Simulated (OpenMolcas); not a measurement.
What PBE and B3LYP cost for GaGeH5

GaGeH5 (SMILES [GaH2][GeH3]) has 7 atoms, and is taken here as neutral and with spin multiplicity 3, which need not be its ground state. A run at the B3LYP/def2-SVPD level (116 basis functions) needed 1.7 min in OpenMolcas, on 1 thread of an Intel Xeon Platinum 8259CL (Cascade Lake).

Neighbour distances: Ga–Ge 2.44 Å, Ge–H 1.54 Å, Ga–H 1.57 Å. Single points, run with OpenMolcas 26.06. Settings: def2-SVPD (116 functions); unrestricted. Each run used 1 thread of an Intel Xeon Platinum 8259CL (Cascade Lake).

Method  Energy (hartree)  Dipole (D)  Wall time
PBE     −4003.57791       2.29        1.9 min
SVWN5   −3997.97712       2.29        70 s
M06-L   −4004.08066       2.41        2.3 min
r²SCAN  −4004.18712       2.49        2.5 min
HF      −4000.86100       3.08        35 s
B3LYP   −4004.29670       2.44        1.7 min
M06-2X  −4004.18042       2.68        2.4 min
PBE0    −4003.67590       2.49        99 s

With matching settings and hardware, r²SCAN took about 1.3 times as long as PBE, and PBE0 about 0.89 times. A ratio under one can come from fewer iterations or a quieter host.

The B3LYP run was launched with:
    pymolcas test.input > test.log

Each time is the wall time of a single run on a host shared with other jobs, which makes it rough. The results hold for the settings shown, and need not be converged.
